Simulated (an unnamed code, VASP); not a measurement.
# Al3Sn at 2 levels of theory: results, times and hardware

The system is a crystal of composition Al3Sn. A run at the r²SCAN-D4 level (4 atoms, 6×6×6 k mesh) took 72 s in VASP, with 1 MPI rank on an Intel Xeon Platinum 8488C (Sapphire Rapids).

Starting cell: 4 atoms, space group Pm-3m, edges of 4.165 Å, angles of 90°, 18.06 Å³ per atom. Relaxation of cell and atoms, run with the unnamed code. Further output: fields on a grid. Settings: plane waves to 420 eV with PAW; a 10×10×10 k mesh; no spin polarisation; PBE. Result: relaxed volume 19.64 Å³/atom, no gap.

Another cell: 4 atoms, edges of 4.271 Å, angles of 90.6°, 19.48 Å³ per atom. Single point with forces and stress, computed with VASP 6.6.1. Settings: plane waves to 520 eV with PAW (Al, Sn_d); a 6×6×6 k mesh; no spin polarisation. r²SCAN-D4 took 72 s with 1 MPI rank on an Intel Xeon Platinum 8488C (Sapphire Rapids). Result: no gap, pressure −3.2 GPa.

The time of r²SCAN-D4 includes a first step with PBE, which took 16 s. A busy host probably lengthened the run of r²SCAN-D4.

Each step of the r²SCAN-D4 run was launched with `mpirun -np 1 vasp_std > vasp.out`.

Times are wall-clock times, each measured once on a shared host, where other jobs can slow it. The results hold for the settings shown, and need not be converged.
